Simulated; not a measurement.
# Timings for AlSi2H6OF: r²SCAN, CCSD(T) and more

AlSi2H6OF (SMILES [F][Al]([SiH3])[O][SiH3]) has 11 atoms, and is taken here as neutral and with spin multiplicity 1. A run at the CCSD(T)/def2-SVP level (112 basis functions) finished in 4.8 s, on 2 threads of an Intel Xeon 6975P-C (Granite Rapids). Every run below took under ten seconds.

Neighbour distances include: Al–Si 2.43 Å, Al–F 1.67 Å, Si–O 1.65 Å, Al–O 1.69 Å. Single points, run with an electronic-structure code. Each one ran with 2 threads of an Intel Xeon 6975P-C (Granite Rapids).

| Method | Basis | Energy (hartree) | Correlation energy (hartree) | HOMO–LUMO gap (eV) | Dipole (D) | Wall time | Notes |
| --- | --- | --- | --- | --- | --- | --- | --- |
| PBE0 | def2-SVPD (166 functions) | −999.33064 | – | 7.15 | 1.46 | 3.3 s | also forces |
| MP2 | def2-TZVPP (272 functions) | −998.68640 | −0.81014 | – | – | 4.2 s | 17 frozen orbitals |
| CCSD(T) | def2-SVP (112 functions) | −998.04998 | −0.69493 | – | – | 4.8 s | 17 frozen orbitals |

No ratio to PBE0/def2-SVPD is drawn for MP2/def2-TZVPP or CCSD(T)/def2-SVP, since the runs differ in settings.

Another geometry was used too. Neighbour distances include: Al–Si 2.40 Å, Al–F 1.66 Å, Si–O 1.63 Å, Al–O 1.68 Å. Single point, run with an electronic-structure code. Settings: def2-SVP (112 functions); no search from other starts. r²SCAN-D4 took 1.0 s on 2 threads of an Intel Xeon 6975P-C (Granite Rapids). Result: energy −999.68828 hartree, HOMO–LUMO gap 5.65 eV.

The CCSD(T)/def2-SVP run was launched with `dft run input.yaml --threads 2 --pin off --max-ram 4350MiB --events-out events.jsonl --progress --plain --runs-dir runs`.

Each time is the wall time of a single run on a host shared with other jobs, which makes it rough. The program was a development build of December 2026, and later builds may differ in speed. Unless noted, its times include a search for a lower state from other starts. Results belong to these settings; their convergence is not shown here.
